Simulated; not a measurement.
# The cost of calculations on RuIn31O48

The system is a supercell of composition RuIn31O48 with a charge of +1 per cell. A run at the HSE06 level (80 atoms, 1×1×1 k mesh) took 61 s, on one NVIDIA H100 GPU and 4 threads of an AMD EPYC 7R13 (Zen 3), building on an earlier run. Every run below took under five minutes.

Cell: 80 atoms, edges of 10.289 Å, angles of 90°, 13.61 Å³ per atom. Single points with forces, computed with an electronic-structure code. Settings: a 1×1×1 k mesh; spin-polarised; total moment held. Each run used one NVIDIA H100 GPU and 4 threads of an AMD EPYC 7R13 (Zen 3).
- PBE (plane waves to 420 eV with PAW (an earlier set); started from an earlier run): 8.9 s; gap 0.05 eV, largest force 0.015 eV/Å, net moment 4.00 μB
- r²SCAN (plane waves to 500 eV with PAW (an earlier set)): 9.2 s; gap 0.06 eV, largest force 0.085 eV/Å, net moment 4.00 μB
- HSE06 (plane waves to 420 eV with PAW (an earlier set); started from an earlier run; also populations, field gradients and analysis of states): 61 s; gap 0.26 eV, largest force 0.457 eV/Å, net moment 4.00 μB

No ratio to PBE is drawn for r²SCAN or HSE06, since the runs differ in settings. From PBE to HSE06 the gap goes from 0.05 to 0.26 eV. At one k point in this cell, the results of HSE06 may be off.

Each time is the wall time of a single run on a host shared with other jobs, which makes it rough. Other jobs may have used the GPU too. The program was a development build of December 2026, and later builds may differ in speed. With spin, its times can include a search for a lower state. Gaps lie between the cell's highest filled and lowest empty level on the k mesh. Results belong to these settings; their convergence is not shown here.
